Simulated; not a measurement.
How long does CCSD(T) take for CH6F2Si2?

CH6F2Si2 (SMILES FC[SiH](F)[SiH3]) has 11 atoms, and is taken here as neutral and with spin multiplicity 1. A run at the CCSD(T)/def2-TZVPP level (261 basis functions) finished in 1.9 min, on 4 threads of an Intel Xeon at 2.8 GHz. Every run below took under five minutes.

Neighbour distances include: Si–Si 2.34 Å, Si–F 1.61 Å, Si–C 1.89 Å, C–F 1.39 Å. Single points, run with an electronic-structure code. Each one ran with 4 threads of an Intel Xeon at 2.8 GHz.

Method      Basis                       Energy (hartree)  Correlation energy (hartree)  HOMO–LUMO gap (eV)  Dipole (D)  Wall time  Notes
LDA         def2-TZVPP (261 functions)  −816.56076        –                             5.23                –           1.5 s
BLYP-D4     def2-TZVPP (261 functions)  −820.52502        –                             5.44                –           2.1 s
B97M-V      def2-TZVPP (261 functions)  −820.33507        –                             5.90                –           8.0 s
r²SCAN-D4   def2-TZVPP (261 functions)  −820.39628        –                             5.96                0.34        4.3 s      also forces
HSE06-D4    def2-TZVPP (261 functions)  −820.05148        –                             6.77                –           3.6 s
PBE0-D4     def2-TZVPP (261 functions)  −820.07594        –                             7.55                –           3.2 s
r²SCANh-D4  def2-TZVPP (261 functions)  −820.38088        –                             6.74                –           4.8 s
PBE-QIDH    def2-TZVPP (261 functions)  −819.87025        –                             –                   –           6.0 s      13 frozen orbitals
MP2         def2-QZVPP (491 functions)  −819.30329        −0.99325                      –                   –           21 s       13 frozen orbitals
RPA@PBE     def2-TZVPP (261 functions)  −819.72540        −1.51604                      –                   –           6.0 s      13 frozen orbitals
CCSD(T)     def2-TZVPP (261 functions)  −819.27481        −0.99397                      –                   –           1.9 min    13 frozen orbitals

On like hardware and at like settings, PBE-QIDH/def2-TZVPP took about 4.1 times as long as LDA/def2-TZVPP, RPA@PBE/def2-TZVPP about 4.1 times and CCSD(T)/def2-TZVPP about 77 times. No ratio to LDA/def2-TZVPP is drawn for r²SCAN-D4/def2-TZVPP or MP2/def2-QZVPP, since the runs differ in settings.

The CCSD(T)/def2-TZVPP run was launched with:
    dft run in.yaml --threads 4 --pin off --events-out ev --progress --plain --max-ram 10444MiB

Each time is the wall time of a single run on a host shared with other jobs, which makes it rough. The program was a development build of December 2026, and later builds may differ in speed. Unless noted, its times include a search for a lower state from other starts. The results hold for the settings shown, and need not be converged.
